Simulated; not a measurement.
# What PBE and r²SCAN cost for Ba3N2

The system is a crystal of composition Ba3N2. A run at the r²SCAN level (5 atoms, 12×12×4 k mesh) needed 38 s, on 1 thread of an Arm Neoverse V2. Every run below took under a minute.

Cell: 5 atoms, space group P-3m1, edges of 4.007, 4.007 and 11.015 Å, angles of 90°, 90° and 120°, 30.63 Å³ per atom. Single points with forces and stress, computed with an electronic-structure code. Settings: no spin polarisation.

| Method | Basis | k mesh | Gap (eV) | Pressure (GPa) | Largest force (eV/Å) | Wall time | Hardware |
| --- | --- | --- | --- | --- | --- | --- | --- |
| PBE | PAW, 420 eV | 6×6×2 | none | 0.1 | 0.020 | 0.93 s | 4 threads, Arm Neoverse V2 |
| r²SCAN | PAW, 500 eV | 12×12×4 | none | −0.5 | 0.099 | 38 s | 1 thread, Arm Neoverse V2 |

No ratio is drawn from the two times, since the runs differ in hardware and settings.

The r²SCAN run was launched with `dft run input.yaml --threads 1 --pin off --max-ram 2560MiB --backend cpu --events-out ev --progress --plain --runs-dir out`.

Times are wall-clock times, each measured once on a host shared with other jobs, which makes it rough. The times of the program are those of a development build of December 2026. The results hold for the settings shown, and need not be converged.
